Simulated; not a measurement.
# GaSiHOClF at 2 levels of theory: results, times and hardware

GaSiHOClF has 6 atoms, and is taken here as neutral and with spin multiplicity 1. A run at the r²SCAN-D4/def2-SVP level (101 basis functions) needed 3.6 s, on 1 thread of an Arm Neoverse V1. Every run below took under ten seconds.

Neighbour distances: Ga–F 1.88 Å, Si–Cl 2.06 Å, Si–O 1.65 Å, O–H 0.96 Å. No bond of normal length joins SiHOCl and GaF, which come within 2.62 Å. Single points, run with an electronic-structure code. Hardware for each run: 1 thread of an Arm Neoverse V1.
- r²SCAN-D4 (def2-SVP, 101 functions; no search from other starts): 3.6 s; energy −2849.56980 hartree, HOMO–LUMO gap 3.47 eV
- HF (STO-3G, 47 functions): 2.1 s; energy −2813.51584 hartree

No cost ratio is given, since the runs differ in settings.

The r²SCAN-D4/def2-SVP run was launched with `dft run input.yaml --threads 1 --pin off --max-ram 2610MiB --events-out events.jsonl --progress --plain --runs-dir runs`.

Times are wall-clock times, each measured once on a host shared with other jobs, which makes it rough. The times of the program are those of a development build of December 2026. Unless noted, its times include a search for a lower state from other starts. Results belong to these settings; their convergence is not shown here.
